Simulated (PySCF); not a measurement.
# C3H4BrNO at 2 levels of theory: results, times and hardware

C3H4BrNO (SMILES NC(=O)C=CBr) has 10 atoms, and is taken here as neutral and with spin multiplicity 1. A TDDFT calculation at the PBE0/def2-SVPD level (176 basis functions) finished in 22 s in PySCF, on 1 thread of an Arm Neoverse V1. Every run below took under a minute.

Neighbour distances include: C–Br 1.89 Å, C–O 1.21 Å, C–N 1.35 Å, C–C 1.32 to 1.49 Å. TDDFT calculations with polarisability, computed with PySCF 2.14.0 (with in-house routines). Settings: def2-SVPD (176 functions); density fitting. Each one ran with 1 thread of an Arm Neoverse V1.

| Method | Lowest singlet excitation (eV) | HOMO–LUMO gap (eV) | Wall time | Notes |
| --- | --- | --- | --- | --- |
| PBE | 4.07 | 3.85 | 26 s | 3 singlets and 5 triplets |
| PBE0 | 4.76 | 6.34 | 22 s | 6 singlets and 2 triplets |

No ratio is drawn from the two times, since the runs differ in settings.

Times are wall-clock times, each measured once on a shared host, where other jobs can slow it. Results belong to these settings; their convergence is not shown here.
